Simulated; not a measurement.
# C4H7F3Se: results and run times by method

C4H7F3Se (SMILES CC(C[SeH])C(F)(F)F) has 15 atoms, and is taken here as neutral and with spin multiplicity 1. A run at the CCSD(T)/def2-SVP level (165 basis functions) finished in 2.2 min, on 4 threads of an Arm Neoverse V1.

Neighbour distances include: C–Se 1.97 Å, C–F 1.34 to 1.35 Å, C–C 1.52 to 1.53 Å, Se–H 1.47 Å. Single points, run with an electronic-structure code. Hardware for each run: 4 threads of an Arm Neoverse V1.
- MP2 (def2-TZVPP, 363 functions; 16 frozen orbitals): 23 s; energy −2855.61480 hartree, correlation energy −1.70004 hartree
- CCSD(T) (def2-SVP, 165 functions; 16 frozen orbitals): 2.2 min; energy −2854.50727 hartree, correlation energy −1.43479 hartree

No cost ratio is given, since the runs differ in settings.

Another geometry was used too. Neighbour distances include: C–Se 1.98 Å, C–F 1.34 Å, C–C 1.52 to 1.53 Å, Se–H 1.44 Å. Single point, run with an electronic-structure code. Settings: def2-SVP (165 functions); no search from other starts. r²SCAN-D4 took 3.3 s on 4 threads of an Arm Neoverse V1. Result: energy −2856.88024 hartree.

The CCSD(T)/def2-SVP run was launched with `dft run input.yaml --threads 4 --pin off --max-ram 7830MiB --events-out events.jsonl --progress --plain --runs-dir runs`.

Each time is the wall time of a single run on a shared host, where other jobs can slow it. The program was a development build of December 2026, and later builds may differ in speed. Unless noted, its times include a search for a lower state from other starts. Results belong to these settings; their convergence is not shown here.
